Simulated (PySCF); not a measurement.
The cost of calculations on C5H13BFP

C5H13BFP (SMILES [BH3-][PH+]1CC(F)CC1C) has 21 atoms, and is taken here as neutral and with spin multiplicity 1. An NMR calculation at the PBE0/pcSseg-1 level (208 basis functions) finished in 34 s in PySCF, on 1 thread of an Arm Neoverse V1. Every run below took under a minute.

Neighbour distances include: C–P 1.85 to 1.86 Å, B–P 1.91 Å, C–F 1.38 Å, C–C 1.52 to 1.53 Å. NMR calculations, computed with PySCF 2.14.0 (with in-house routines). Settings: pcSseg-1 (208 functions); density fitting. Hardware for each run: 1 thread of an Arm Neoverse V1.

Method  Mean C shielding (ppm)  Mean H shielding (ppm)  HOMO–LUMO gap (eV)  Wall time  Notes
B97-2   141.4                   29.35                   8.26                32 s
PBE0    141.8                   29.21                   9.05                34 s       continuum solvent, methanol

No ratio is drawn from the two times, since the runs differ in settings.

Times are wall-clock times, each measured once on a host shared with other jobs, which makes it rough. Results belong to these settings; their convergence is not shown here.
